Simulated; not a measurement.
# How long does r²SCAN take for ReS2?

The system is a crystal of composition ReS2. A run at the r²SCAN level (6 atoms, 12×12×4 k mesh) needed 31 s, on 1 thread of an Arm Neoverse V1. Every run below took under five minutes.

Cell: 6 atoms, space group P6_3/mmc, edges of 3.311, 3.311 and 14.210 Å, angles of 90°, 90° and 120°, 22.49 Å³ per atom. Single points with forces and stress, computed with an electronic-structure code. Settings: a 12×12×4 k mesh; no spin polarisation. Each run used 1 thread of an Arm Neoverse V1.

| Method | Basis | Gap (eV) | Pressure (GPa) | Largest force (eV/Å) | Wall time | Notes |
| --- | --- | --- | --- | --- | --- | --- |
| PBE | PAW, 420 eV | none | 0.0 | 0.000 | 98 s | also bands on a path, DOS, Bader charges, populations and fields on a grid |
| r²SCAN | PAW, 500 eV | none | −1.7 | 0.201 | 31 s |  |

No cost ratio is given, since the runs differ in settings.

The r²SCAN run was launched with `dft run input.yaml --threads 1 --pin off --max-ram 2560MiB --backend cpu --events-out ev --progress --plain --runs-dir out`.

Each time is the wall time of a single run on a host shared with other jobs, which makes it rough. The program was a development build of December 2026, and later builds may differ in speed. Results belong to these settings; their convergence is not shown here.
